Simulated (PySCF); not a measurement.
How long does PBE0 take for C3H8Al2Cl2?

C3H8Al2Cl2 (SMILES C1C[CH]1[AlH-]1[Cl+][AlH2-][Cl+]1) has 15 atoms, and is taken here as neutral and with spin multiplicity 1. An NMR calculation at the PBE0/pcSseg-1 level (187 basis functions) took 38 s in PySCF, on 1 thread of an Intel Xeon Platinum 8259CL (Cascade Lake). Every run below took under a minute.

Neighbour distances include: Al–Cl 2.18 to 2.20 Å, Al–C 1.96 Å, C–C 1.48 to 1.52 Å, Al–H 1.54 Å. NMR calculations, computed with PySCF 2.14.0 (with in-house routines). Settings: density fitting. Hardware for each run: 1 thread of an Intel Xeon Platinum 8259CL (Cascade Lake).

Method  Basis                     Mean C shielding (ppm)  Mean H shielding (ppm)  HOMO–LUMO gap (eV)  Wall time  Notes
KT2     6-31G (95 functions)      201.0                   30.72                   5.09                27 s
PBE0    pcSseg-1 (187 functions)  191.8                   29.96                   7.26                38 s       also field gradients

No ratio is drawn from the two times, since the runs differ in settings.

Each time is the wall time of a single run on a shared host, where other jobs can slow it. Results belong to these settings; their convergence is not shown here.
